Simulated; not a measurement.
# Timings for La2Cl6: PBE, MP2 and more

La2Cl6 has 8 atoms, and is taken here as neutral and with spin multiplicity 3, which need not be its ground state. A run at the MP2/def2-TZVP level (302 basis functions) took 20 s, on 4 threads of an Arm Neoverse V2, building on an earlier run.

Neighbour distances: La–La 3.44 Å, La–Cl 2.65 to 3.11 Å. Single points, computed with an electronic-structure code. Settings: def2-TZVP (302 functions); unrestricted; no search from other starts; core potential; started from an earlier run. Each run used 4 threads of an Arm Neoverse V2.

| Method | Energy (hartree) | Correlation energy (hartree) | Wall time | Notes |
| --- | --- | --- | --- | --- |
| PBE-D4 | −2823.81629 | – | 17 s |  |
| r²SCAN-D4 | −2824.75619 | – | 36 s |  |
| HF | −2819.82898 | – | 96 s |  |
| PBE0-D4 | −2823.99135 | – | 40 s |  |
| r²SCAN0-D4 | −2824.67516 | – | 54 s |  |
| MP2 | −2821.37733 | −1.54835 | 20 s | 30 frozen orbitals |

No ratio to PBE-D4 is drawn for the higher levels, because of a start from an earlier run.

The MP2 run was launched with `dft run in.yaml --threads 4 --pin off --events-out ev --progress --plain --max-ram 6963MiB`.

Each time is the wall time of a single run on a shared host, where other jobs can slow it. The program was a development build of December 2026, and later builds may differ in speed. Results belong to these settings; their convergence is not shown here.
